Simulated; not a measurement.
The cost of calculations on C5H10Ge

C5H10Ge (SMILES C=CC=[C](C)[GeH3]) has 16 atoms, and is taken here as neutral and with spin multiplicity 1. A run at the CCSD(T)/def2-SVP level (152 basis functions) finished in 1.8 min, on 2 threads of an Intel Xeon at 2.5 GHz (Skylake/Cascade Lake). Every run below took under five minutes.

Neighbour distances: Ge–C 1.95 Å, C–C 1.34 to 1.51 Å, Ge–H 1.54 to 1.55 Å, C–H 1.09 to 1.10 Å. Single points, computed with an electronic-structure code. Each run used 2 threads of an Intel Xeon at 2.5 GHz (Skylake/Cascade Lake).

Method   Basis                       Energy (hartree)  Correlation energy (hartree)  Wall time  Notes
MP2      def2-TZVPP (343 functions)  −2271.63919       −1.08839                      41 s       14 frozen orbitals
CCSD(T)  def2-SVP (152 functions)    −2271.08705       −1.01188                      1.8 min    14 frozen orbitals

No ratio is drawn from the two times, since the runs differ in settings.

Another geometry was used too. Neighbour distances: Ge–C 1.95 Å, C–C 1.33 to 1.50 Å, Ge–H 1.49 to 1.50 Å, C–H 1.08 to 1.09 Å. Single point, computed with an electronic-structure code. Settings: def2-SVP (152 functions); no search from other starts. r²SCAN-D4 took 5.7 s on 2 threads of an Intel Xeon at 2.5 GHz (Skylake/Cascade Lake). Result: energy −2272.96593 hartree, HOMO–LUMO gap 4.01 eV.

The CCSD(T)/def2-SVP run was launched with:
    dft run input.yaml --threads 2 --pin off --max-ram 5220MiB --events-out events.jsonl --progress --plain --runs-dir runs

Times are wall-clock times, each measured once on a host shared with other jobs, which makes it rough. The times of the program are those of a development build of December 2026. Unless noted, its times include a search for a lower state from other starts. Results belong to these settings; their convergence is not shown here.
